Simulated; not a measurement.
CH2BrSi at 2 levels of theory: results, times and hardware

CH2BrSi has 5 atoms, and is taken here with a charge of +1 and with spin multiplicity 1. A run at the r²SCAN-D4/def2-SVP level (74 basis functions) took 0.66 s, on 2 threads of an Intel Xeon Platinum 8488C (Sapphire Rapids). Every run below took under ten seconds.

Neighbour distances: C–Br 1.94 Å, Si–C 1.80 Å, Br–H 1.43 Å, C–H 1.08 Å. Single points, computed with an electronic-structure code. Each run used 2 threads of an Intel Xeon Platinum 8488C (Sapphire Rapids).

Method     Basis                    Energy (hartree)  Wall time  Notes
r²SCAN-D4  def2-SVP (74 functions)  −2902.03203       0.66 s     no search from other starts
HF         STO-3G (34 functions)    −2868.47732       0.14 s

No ratio is drawn from the two times, since the runs differ in settings.

The r²SCAN-D4/def2-SVP run was launched with:
    dft run input.yaml --threads 2 --pin off --max-ram 4350MiB --events-out events.jsonl --progress --plain --runs-dir runs

Each time is the wall time of a single run on a shared host, where other jobs can slow it. The program was a development build of December 2026, and later builds may differ in speed. Unless noted, its times include a search for a lower state from other starts. The results hold for the settings shown, and need not be converged.
